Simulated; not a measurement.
# How long does r²SCAN take for C3H2AlO?

C3H2AlO has 7 atoms, and is taken here with a charge of −1 and with spin multiplicity 1. A run at the r²SCAN-D4/def2-SVPD level (123 basis functions) needed 1.9 s, on 2 threads of an Arm Neoverse V2.

Neighbour distances include: Al–C 1.99 to 2.31 Å, C–O 1.23 Å, C–C 1.37 to 1.49 Å, Al–H 1.68 Å. Single points, run with an electronic-structure code. Hardware for each run: 2 threads of an Arm Neoverse V2.
- r²SCAN-D4 (def2-SVPD, 123 functions; no search from other starts): 1.9 s; energy −432.74112 hartree
- HF (STO-3G, 31 functions): 0.10 s; energy −425.88540 hartree

No ratio is drawn from the two times, since the runs differ in settings.

The r²SCAN-D4/def2-SVPD run was launched with `dft run input.yaml --threads 2 --pin off --max-ram 4350MiB --events-out events.jsonl --progress --plain --runs-dir runs`.

Times are wall-clock times, each measured once on a host shared with other jobs, which makes it rough. The times of the program are those of a development build of December 2026. Unless noted, its times include a search for a lower state from other starts. Results belong to these settings; their convergence is not shown here.
